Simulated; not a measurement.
# C5H5ClF2Hf at 7 levels of theory: results, times and hardware

C5H5ClF2Hf has 14 atoms, and is taken here with a charge of +1 and with spin multiplicity 2. A run at the MP2/def2-QZVPP level (700 basis functions) took 53 s, on one NVIDIA H100 GPU and 2 threads of an AMD EPYC 7R13 (Zen 3). Every run below took under a minute.

Neighbour distances include: Hf–Cl 2.37 Å, Hf–F 1.91 Å, Hf–C 2.50 to 2.52 Å, C–C 1.41 Å. Single points, computed with an electronic-structure code. Settings: unrestricted; core potential. Each one ran with one NVIDIA H100 GPU and 2 threads of an AMD EPYC 7R13 (Zen 3).

| Method | Basis | Energy (hartree) | Correlation energy (hartree) | Wall time | Notes |
| --- | --- | --- | --- | --- | --- |
| PBE-D4 | def2-TZVPP (385 functions) | −900.97562 | – | 18 s |  |
| r²SCAN-D4 | def2-TZVPP (385 functions) | −901.37956 | – | 14 s |  |
| B3LYP-D4 | def2-TZVPP (385 functions) | −901.61357 | – | 9.0 s |  |
| PBE0-D4 | def2-TZVPP (385 functions) | −900.98841 | – | 8.6 s |  |
| ωB97M-V | def2-TZVPP (385 functions) | −901.33964 | – | 24 s |  |
| B2PLYP | def2-TZVPP (385 functions) | −901.05538 | – | 30 s | 12 frozen orbitals |
| MP2 | def2-TZVPP (385 functions) | −900.02162 | −1.76921 | 30 s | 12 frozen orbitals |
| MP2 | def2-QZVPP (700 functions) | −900.21405 | −1.93128 | 53 s | 12 frozen orbitals |

No ratio to PBE-D4/def2-TZVPP is drawn for the higher levels, because of different settings or searches for a lower state.

The MP2/def2-QZVPP run was launched with `dft run in.yaml --threads 2 --pin off --events-out ev --progress --plain --max-ram 22528MiB --backend cuda --devices 0, --max-vram 18GiB`.

Times are wall-clock times, each measured once on a host shared with other jobs, which makes it rough. Other jobs may have used the GPU too. The times of the program are those of a development build of December 2026. Unless noted, its times include a search for a lower state from other starts. The results hold for the settings shown, and need not be converged.
